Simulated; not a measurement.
# C7H6S2: results and run times by method

C7H6S2 (SMILES Sc1ccc2c(c1S)C2) has 15 atoms, and is taken here as neutral and with spin multiplicity 1. A run at the r²SCAN-D4/def2-SVP level (164 basis functions) needed 3.3 s, on 4 threads of an Arm Neoverse V1. Every run below took under ten seconds.

Neighbour distances: C–S 1.78 Å, C–C 1.35 to 1.49 Å, S–H 1.34 Å, C–H 1.08 Å. Single points, run with an electronic-structure code. Hardware for each run: 4 threads of an Arm Neoverse V1.

| Method | Basis | Energy (hartree) | Wall time | Notes |
| --- | --- | --- | --- | --- |
| r²SCAN-D4 | def2-SVP (164 functions) | −1065.99246 | 3.3 s | no search from other starts |
| HF | STO-3G (59 functions) | −1051.53668 | 0.34 s |  |

No cost ratio is given, since the runs differ in settings.

The r²SCAN-D4/def2-SVP run was launched with `dft run input.yaml --threads 4 --pin off --max-ram 7830MiB --events-out events.jsonl --progress --plain --runs-dir runs`.

Each time is the wall time of a single run on a host shared with other jobs, which makes it rough. The program was a development build of December 2026, and later builds may differ in speed. Unless noted, its times include a search for a lower state from other starts. Results belong to these settings; their convergence is not shown here.
